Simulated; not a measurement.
# Timings for CHNSi2: HF and r²SCAN

CHNSi2 (SMILES N#C[Si]=[SiH+]) has 5 atoms, and is taken here with a charge of +1 and with spin multiplicity 2. A run at the r²SCAN-D4/def2-SVP level (69 basis functions) finished in 8.1 s, on 1 thread of an Intel Xeon at 2.5 GHz (Skylake/Cascade Lake). Every run below took under ten seconds.

Neighbour distances: Si–Si 2.24 Å, Si–C 1.92 Å, C–N 1.15 Å, Si–H 1.49 Å. Single points, run with an electronic-structure code. Settings: unrestricted. Each run used 1 thread of an Intel Xeon at 2.5 GHz (Skylake/Cascade Lake).

| Method | Basis | Energy (hartree) | Wall time | Notes |
| --- | --- | --- | --- | --- |
| r²SCAN-D4 | def2-SVP (69 functions) | −671.63747 | 8.1 s | no search from other starts |
| HF | STO-3G (29 functions) | −662.62038 | 6.0 s |  |

No ratio is drawn from the two times, since the runs differ in settings. A busy host probably lengthened the run of HF/STO-3G.

The r²SCAN-D4/def2-SVP run was launched with `dft run input.yaml --threads 1 --pin off --max-ram 2610MiB --events-out events.jsonl --progress --plain --runs-dir runs`.

Each time is the wall time of a single run on a host shared with other jobs, which makes it rough. The program was a development build of December 2026, and later builds may differ in speed. Unless noted, its times include a search for a lower state from other starts. The results hold for the settings shown, and need not be converged.
